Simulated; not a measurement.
# What PBE and PBE0 cost for Sn2Se2

Sn2Se2 has 4 atoms, and is taken here with a charge of −1 and with spin multiplicity 2. A run at the PBE0-D4/def2-TZVPD level (226 basis functions) took 37 s, on 4 threads of an Arm Neoverse V1. Every run below took under a minute.

Neighbour distances: Sn–Sn 3.41 Å, Sn–Se 2.63 Å. Single points, computed with an electronic-structure code. Settings: def2-TZVPD (226 functions); unrestricted; no search from other starts; core potential. Each run used 4 threads of an Arm Neoverse V1.

| Method | Energy (hartree) | Wall time | Notes |
| --- | --- | --- | --- |
| PBE-D4 | −5231.23596 | 7.0 s | started from an earlier run |
| r²SCAN-D4 | −5232.08548 | 17 s | started from an earlier run |
| PBE0-D4 | −5231.39296 | 37 s |  |

No ratio to PBE-D4 is drawn for r²SCAN-D4 or PBE0-D4, because of different settings or a start from an earlier run. The highest filled level lies above zero in at least one run, where the extra charge is then held only by the finite basis.

The PBE0-D4 run was launched with `dft run in.yaml --threads 4 --pin off --events-out ev --progress --plain --max-ram 4787MiB`.

Times are wall-clock times, each measured once on a host shared with other jobs, which makes it rough. The times of the program are those of a development build of December 2026. The results hold for the settings shown, and need not be converged.
